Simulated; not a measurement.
How long does HSE06 take for Ga32Sb33?

The system is a supercell of composition Ga32Sb33 with a charge of −1 per cell. A run at the HSE06 level (65 atoms, 1×1×1 shifted k mesh) took 1.8 min, on one NVIDIA H100 GPU and 4 threads of an AMD EPYC 7R13 (Zen 3).

Cell: 65 atoms, edges of 12.227 Å, angles of 90°, 28.12 Å³ per atom. Single point with forces, populations and analysis of states, run with an electronic-structure code. Settings: plane waves to 420 eV with PAW; a 1×1×1 shifted k mesh; no spin polarisation; symmetry off. HSE06 took 1.8 min on one NVIDIA H100 GPU and 4 threads of an AMD EPYC 7R13 (Zen 3). Result: largest force 0.294 eV/Å.

At one k point in this cell, the results of HSE06 may be off.

Cell: 65 atoms, edges of 12.227 Å, angles of 90°, 28.12 Å³ per atom. Its atoms' positions may differ from those above. Single point with forces, populations and analysis of states, run with an electronic-structure code. Settings: plane waves to 500 eV with PAW; a 1×1×1 shifted k mesh; no spin polarisation; symmetry off. r²SCAN took 5.7 s on one NVIDIA GB200 GPU and 8 threads of an Arm Neoverse V2. Result: gap 0.25 eV, largest force 0.125 eV/Å.

The HSE06 run was launched with:
    dft run in.yaml --threads 4 --pin off --max-ram 42750MiB --runs-dir r --events-out ev --progress --plain --backend cuda --devices 0, --max-vram 37GiB

Times are wall-clock times, each measured once on a host shared with other jobs, which makes it rough. Other jobs may have used the GPU too. The program was a development build of December 2026, and later builds may differ in speed. Gaps lie between the cell's highest filled and lowest empty level on the k mesh. Results belong to these settings; their convergence is not shown here.
